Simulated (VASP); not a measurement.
# What PBE and r²SCAN cost for ZnB

The system is a crystal of composition ZnB. A run at the r²SCAN level (2 atoms, 9×9×9 k mesh) took 25 s in VASP, with 1 MPI rank on an Intel Xeon 6975P-C (Granite Rapids). Every run below took under a minute.

Cell: 2 atoms, space group Pm-3m, edges of 2.807 Å, angles of 90°, 11.06 Å³ per atom. Single points with bands on a path, run with VASP 6.6.1. Settings: plane waves to 520 eV with PAW (B, Zn); a 9×9×9 k mesh; no spin polarisation. Each run used 1 MPI rank on an Intel Xeon 6975P-C (Granite Rapids).
- PBE: 6.9 s; no gap, pressure 0.6 GPa
- PW91: 7.1 s; no gap, pressure 1.3 GPa
- r²SCAN: 25 s; no gap, pressure −1.9 GPa

No ratio to PBE is drawn for r²SCAN, since the runs differ in settings.

The r²SCAN run was launched with `mpirun -np 1 vasp_std > vasp.out`.

Times are wall-clock times, each measured once on a shared host, where other jobs can slow it. Results belong to these settings; their convergence is not shown here.
